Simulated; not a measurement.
C6H7NS: results and run times by method

C6H7NS (SMILES C=Cc1c[nH]cc1S) has 15 atoms, and is taken here as neutral and with spin multiplicity 1. A run at the CCSD(T)/def2-SVP level (151 basis functions) took 1.8 min, on 2 threads of an Intel Xeon at 2.5 GHz (Skylake/Cascade Lake).

Neighbour distances include: C–S 1.77 Å, C–N 1.36 to 1.38 Å, C–C 1.34 to 1.46 Å, S–H 1.35 Å. Single points, computed with an electronic-structure code. Each one ran with 2 threads of an Intel Xeon at 2.5 GHz (Skylake/Cascade Lake).

Method   Basis                       Energy (hartree)  Correlation energy (hartree)  Wall time  Notes
MP2      def2-TZVPP (357 functions)  −684.67513        −1.33964                      46 s       12 frozen orbitals
CCSD(T)  def2-SVP (151 functions)    −684.07511        −1.19157                      1.8 min    12 frozen orbitals

No cost ratio is given, since the runs differ in settings.

Another geometry was used too. Neighbour distances include: C–S 1.76 Å, C–N 1.35 to 1.36 Å, C–C 1.33 to 1.45 Å, S–H 1.33 Å. Single point, computed with an electronic-structure code. Settings: def2-SVP (151 functions); no search from other starts. r²SCAN-D4 took 6.3 s on 2 threads of an Intel Xeon at 2.5 GHz (Skylake/Cascade Lake). Result: energy −685.23478 hartree, HOMO–LUMO gap 4.19 eV.

The CCSD(T)/def2-SVP run was launched with:
    dft run input.yaml --threads 2 --pin off --max-ram 5220MiB --events-out events.jsonl --progress --plain --runs-dir runs

Each time is the wall time of a single run on a shared host, where other jobs can slow it. The times of the program are those of a development build of December 2026. Unless noted, its times include a search for a lower state from other starts. Results belong to these settings; their convergence is not shown here.
